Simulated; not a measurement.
# CClF2Si at 3 levels of theory: results, times and hardware

CClF2Si (SMILES F[Si+]=C(F)Cl) has 5 atoms, and is taken here with a charge of +1 and with spin multiplicity 1. A run at the CCSD(T)/def2-SVP level (78 basis functions) took 2.9 s, on 1 thread of an Intel Xeon 6975P-C (Granite Rapids).

Neighbour distances: C–Cl 1.67 Å, Si–F 1.62 Å, Si–C 2.24 Å, C–F 1.29 Å. Single points, computed with an electronic-structure code. Hardware for each run: 1 thread of an Intel Xeon 6975P-C (Granite Rapids).

| Method | Basis | Energy (hartree) | Correlation energy (hartree) | Wall time | Notes |
| --- | --- | --- | --- | --- | --- |
| MP2 | def2-TZVPP (177 functions) | −985.89023 | −0.90850 | 4.2 s | 13 frozen orbitals |
| CCSD(T) | def2-SVP (78 functions) | −985.15828 | −0.74732 | 2.9 s | 13 frozen orbitals |

No ratio is drawn from the two times, since the runs differ in settings.

Another geometry was used too. Neighbour distances: C–Cl 1.64 Å, Si–F 1.58 Å, Si–C 1.97 Å, C–F 1.30 Å. Single point, computed with an electronic-structure code. Settings: def2-SVP (78 functions); no search from other starts. r²SCAN-D4 took 0.96 s on 1 thread of an Intel Xeon 6975P-C (Granite Rapids). Result: energy −986.54673 hartree, HOMO–LUMO gap 2.10 eV.

The CCSD(T)/def2-SVP run was launched with `dft run input.yaml --threads 1 --pin off --max-ram 2610MiB --events-out events.jsonl --progress --plain --runs-dir runs`.

Each time is the wall time of a single run on a host shared with other jobs, which makes it rough. The program was a development build of December 2026, and later builds may differ in speed. Unless noted, its times include a search for a lower state from other starts. Results belong to these settings; their convergence is not shown here.
